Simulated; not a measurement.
# CH6FSiSn at 2 levels of theory: results, times and hardware

CH6FSiSn (SMILES [CH3][Sn+]([F])[SiH3]) has 10 atoms, and is taken here with a charge of +1 and with spin multiplicity 1. A run at the r²SCAN-D4/def2-SVP level (102 basis functions) needed 0.94 s, on 2 threads of an Intel Xeon 6975P-C (Granite Rapids). Every run below took under ten seconds.

Neighbour distances include: Sn–Si 2.87 Å, Sn–F 2.03 Å, Sn–C 2.30 Å, Si–H 1.47 to 1.48 Å. Single points, run with an electronic-structure code. Hardware for each run: 2 threads of an Intel Xeon 6975P-C (Granite Rapids).
- r²SCAN-D4 (def2-SVP, 102 functions; no search from other starts; core potential): 0.94 s; energy −644.84948 hartree, HOMO–LUMO gap 3.32 eV
- HF (STO-3G, 52 functions): 0.30 s; energy −6387.63253 hartree

No ratio is drawn from the two times, since the runs differ in settings.

The r²SCAN-D4/def2-SVP run was launched with `dft run input.yaml --threads 2 --pin off --max-ram 4350MiB --events-out events.jsonl --progress --plain --runs-dir runs`.

Each time is the wall time of a single run on a host shared with other jobs, which makes it rough. The times of the program are those of a development build of December 2026. Unless noted, its times include a search for a lower state from other starts. Results belong to these settings; their convergence is not shown here.
